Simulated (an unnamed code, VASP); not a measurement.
# CsLi2Br3 at 2 levels of theory: results, times and hardware

The system is a crystal of composition CsLi2Br3. A relaxation of cell and atoms at the r²SCAN+rVV10 level (6 atoms, 6×6×2 k mesh) took 41 s in the unnamed code, on 2 threads of an Arm Neoverse V1.

Starting cell: 6 atoms, space group P-3m1, edges of 4.118, 4.118 and 10.923 Å, angles of 90°, 90° and 120°, 26.74 Å³ per atom. Relaxation of cell and atoms, run with the unnamed code. Settings: plane waves to 500 eV with PAW; a 6×6×2 k mesh; no spin polarisation. r²SCAN+rVV10 took 41 s on 2 threads of an Arm Neoverse V1. Result: relaxed volume 27.09 Å³/atom, gap 4.20 eV.

The cell is the same as at the start above. Single point with forces, stress and fields on a grid, computed with VASP 6.6.1. Settings: plane waves to 750 eV with PAW (Br, Cs_sv, Li_sv); a 6×6×2 k mesh; no spin polarisation; PBEsol. Result: gap 3.63 eV, pressure 0.0 GPa, largest force 0.010 eV/Å.

The r²SCAN+rVV10 run was launched with `dft run input.yaml --threads 2 --pin off --max-ram 2211MiB --backend cpu --events-out ev --progress --plain --runs-dir out`.

Each time is the wall time of a single run on a host shared with other jobs, which makes it rough. The times of the unnamed code are those of a development build of December 2026. Gaps are read on the k mesh, which can miss the band edges. Results belong to these settings; their convergence is not shown here.
